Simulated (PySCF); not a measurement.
C3H6B at 2 levels of theory: results, times and hardware

C3H6B (SMILES BC(=C)[CH2-]) has 10 atoms, and is taken here with a charge of −1 and with spin multiplicity 1. A TDDFT calculation at the PBE0/def2-SVPD level (128 basis functions) needed 5.7 s in PySCF, on 1 thread of an Arm Neoverse V1. Every run below took under ten seconds.

Neighbour distances: C–C 1.41 Å, B–C 1.54 Å, C–H 1.09 to 1.10 Å, B–H 1.22 Å. TDDFT calculation with polarisability, run with PySCF 2.14.0 (with in-house routines). Settings: def2-SVPD (128 functions); density fitting. PBE0 (6 singlets) took 5.7 s on 1 thread of an Arm Neoverse V1. Result: lowest singlet excitation 1.34 eV, HOMO–LUMO gap 2.19 eV.

The geometry is the same as above. Single point, run with PySCF 2.14.0 (with in-house routines). Settings: ma-def2-TZVP (176 functions); density fitting; continuum solvent, chloroform. ωB97X-D3(BJ) took 5.2 s on 1 thread of an Arm Neoverse V1. Result: energy −142.91148 hartree, HOMO–LUMO gap 6.33 eV.

Times are wall-clock times, each measured once on a shared host, where other jobs can slow it. The results hold for the settings shown, and need not be converged.
